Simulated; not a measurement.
What HF and r²SCAN cost for CH4NS

CH4NS (SMILES C1N[SH+]1) has 7 atoms, and is taken here with a charge of +1 and with spin multiplicity 1. A run at the r²SCAN-D4/def2-SVP level (66 basis functions) took 2.3 s, on 1 thread of an Intel Xeon at 2.5 GHz (Skylake/Cascade Lake).

Neighbour distances include: N–S 1.70 Å, C–S 1.80 Å, C–N 1.42 Å, S–H 1.37 Å. Single points, run with an electronic-structure code. Hardware for each run: 1 thread of an Intel Xeon at 2.5 GHz (Skylake/Cascade Lake).

Method     Basis                    Energy (hartree)  Wall time  Notes
r²SCAN-D4  def2-SVP (66 functions)  −492.81563        2.3 s      no search from other starts
HF         STO-3G (23 functions)    −486.36440        0.26 s

No ratio is drawn from the two times, since the runs differ in settings.

The r²SCAN-D4/def2-SVP run was launched with:
    dft run input.yaml --threads 1 --pin off --max-ram 2610MiB --events-out events.jsonl --progress --plain --runs-dir runs

Times are wall-clock times, each measured once on a host shared with other jobs, which makes it rough. The times of the program are those of a development build of December 2026. Unless noted, its times include a search for a lower state from other starts. The results hold for the settings shown, and need not be converged.
